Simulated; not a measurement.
# What HF and r²SCAN cost for C2H8B2

C2H8B2 (SMILES BCCB) has 12 atoms, and is taken here as neutral and with spin multiplicity 1. A run at the r²SCAN-D4/def2-SVP level (96 basis functions) needed 2.3 s, on 2 threads of an Intel Xeon Platinum 8259CL (Cascade Lake). Every run below took under ten seconds.

Neighbour distances: C–C 1.54 Å, B–C 1.57 Å, C–H 1.10 Å, B–H 1.17 Å. Single points, computed with an electronic-structure code. Hardware for each run: 2 threads of an Intel Xeon Platinum 8259CL (Cascade Lake).

| Method | Basis | Energy (hartree) | Wall time | Notes |
| --- | --- | --- | --- | --- |
| r²SCAN-D4 | def2-SVP (96 functions) | −130.47265 | 2.3 s | no search from other starts |
| HF | STO-3G (28 functions) | −128.18276 | 0.28 s |  |

No ratio is drawn from the two times, since the runs differ in settings.

The r²SCAN-D4/def2-SVP run was launched with `dft run input.yaml --threads 2 --pin off --max-ram 4350MiB --events-out events.jsonl --progress --plain --runs-dir runs`.

Each time is the wall time of a single run on a shared host, where other jobs can slow it. The program was a development build of December 2026, and later builds may differ in speed. Unless noted, its times include a search for a lower state from other starts. The results hold for the settings shown, and need not be converged.
